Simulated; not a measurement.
# C6H10 at 8 levels of theory: results, times and hardware

C6H10 has 16 atoms, and is taken here with a charge of +1 and with spin multiplicity 2. A run at the CCSD(T)/def2-TZVPP level (326 basis functions) took 31 s, on one NVIDIA H100 GPU and 2 threads of an AMD EPYC 7R13 (Zen 3). Every run below took under a minute.

Neighbour distances: C–C 1.33 to 1.53 Å, C–H 1.08 to 1.10 Å. Single points, run with an electronic-structure code. Settings: unrestricted. Each one ran with one NVIDIA H100 GPU and 2 threads of an AMD EPYC 7R13 (Zen 3).

| Method | Basis | Energy (hartree) | Correlation energy (hartree) | Wall time | Notes |
| --- | --- | --- | --- | --- | --- |
| PBE-D4 | def2-TZVPP (326 functions) | −234.05087 | – | 6.5 s |  |
| r²SCAN-D4 | def2-TZVPP (326 functions) | −234.22231 | – | 8.0 s |  |
| B3LYP-D4 | def2-TZVPP (326 functions) | −234.39419 | – | 6.5 s |  |
| PBE0-D4 | def2-TZVPP (326 functions) | −234.07630 | – | 5.5 s |  |
| ωB97M-V | def2-TZVPP (326 functions) | −234.22212 | – | 12 s |  |
| B2PLYP | def2-TZVPP (326 functions) | −234.13389 | – | 6.5 s | 6 frozen orbitals |
| MP2 | def2-QZVPP (642 functions) | −233.77669 | −0.99395 | 20 s | 6 frozen orbitals |
| CCSD(T) | def2-TZVPP (326 functions) | −233.81603 | −1.04399 | 31 s | 6 frozen orbitals |

No ratio to PBE-D4/def2-TZVPP is drawn for the higher levels, because of different settings or searches for a lower state. A busy host probably lengthened the runs of PBE-D4/def2-TZVPP, B3LYP-D4/def2-TZVPP and PBE0-D4/def2-TZVPP.

The CCSD(T)/def2-TZVPP run was launched with `dft run in.yaml --threads 2 --pin off --events-out ev --progress --plain --max-ram 22528MiB --backend cuda --devices 0, --max-vram 18GiB`.

Times are wall-clock times, each measured once on a shared host, where other jobs can slow it. Other jobs may have used the GPU too. The program was a development build of December 2026, and later builds may differ in speed. Unless noted, its times include a search for a lower state from other starts. Results belong to these settings; their convergence is not shown here.
